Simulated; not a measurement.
# The cost of calculations on CClF2Ge

CClF2Ge (SMILES [F][Ge+]=[C](F)Cl) has 5 atoms, and is taken here with a charge of +1 and with spin multiplicity 1. A run at the CCSD(T)/def2-SVP level (92 basis functions) finished in 7.2 s, on 1 thread of an Intel Xeon 6975P-C (Granite Rapids). Every run below took under ten seconds.

Neighbour distances: Ge–F 1.75 Å, Ge–C 2.31 Å, C–Cl 1.64 Å, C–F 1.27 Å. Single points, computed with an electronic-structure code. Each run used 1 thread of an Intel Xeon 6975P-C (Granite Rapids).

| Method | Basis | Energy (hartree) | Correlation energy (hartree) | HOMO–LUMO gap (eV) | Wall time | Notes |
| --- | --- | --- | --- | --- | --- | --- |
| PBE0 | def2-TZVPD (217 functions) | −2774.13960 | – | 4.43 | 7.8 s | also forces |
| MP2 | def2-TZVPP (183 functions) | −2772.45474 | −1.03615 | – | 5.4 s | 17 frozen orbitals |
| CCSD(T) | def2-SVP (92 functions) | −2771.55188 | −0.86488 | – | 7.2 s | 17 frozen orbitals |

No ratio to PBE0/def2-TZVPD is drawn for MP2/def2-TZVPP or CCSD(T)/def2-SVP, since the runs differ in settings.

Another geometry was used too. Neighbour distances: Ge–F 1.74 Å, Ge–C 2.32 Å, C–Cl 1.60 Å, C–F 1.30 Å. Single point, run with an electronic-structure code. Settings: def2-SVP (92 functions); no search from other starts. r²SCAN-D4 took 1.4 s on 1 thread of an Intel Xeon 6975P-C (Granite Rapids). Result: energy −2773.92595 hartree, HOMO–LUMO gap 2.79 eV.

The CCSD(T)/def2-SVP run was launched with `dft run input.yaml --threads 1 --pin off --max-ram 2610MiB --events-out events.jsonl --progress --plain --runs-dir runs`.

Each time is the wall time of a single run on a host shared with other jobs, which makes it rough. The program was a development build of December 2026, and later builds may differ in speed. Unless noted, its times include a search for a lower state from other starts. The results hold for the settings shown, and need not be converged.
